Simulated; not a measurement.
# GaSnSiH2 at 2 levels of theory: results, times and hardware

GaSnSiH2 has 5 atoms, and is taken here with a charge of −1 and with spin multiplicity 1. A run at the r²SCAN-D4/def2-SVPD level (110 basis functions) finished in 1.9 s, on 2 threads of an Intel Xeon Platinum 8488C (Sapphire Rapids).

Neighbour distances: Sn–Si 2.42 Å, Ga–Si 2.61 Å. No bond of normal length joins GaSnSi, H and H, which come within 2.20 Å. Single points, computed with an electronic-structure code. Each run used 2 threads of an Intel Xeon Platinum 8488C (Sapphire Rapids).
- r²SCAN-D4 (def2-SVPD, 110 functions; no search from other starts; core potential): 1.9 s; energy −2429.46824 hartree, HOMO–LUMO gap 0.05 eV
- HF (STO-3G, 56 functions): 6.3 s; energy −8150.43443 hartree

No ratio is drawn from the two times, since the runs differ in settings. The highest filled level lies above zero in at least one run, where the extra charge is then held only by the finite basis.

The r²SCAN-D4/def2-SVPD run was launched with `dft run input.yaml --threads 2 --pin off --max-ram 4350MiB --events-out events.jsonl --progress --plain --runs-dir runs`.

Each time is the wall time of a single run on a host shared with other jobs, which makes it rough. The times of the program are those of a development build of December 2026. Unless noted, its times include a search for a lower state from other starts. Results belong to these settings; their convergence is not shown here.
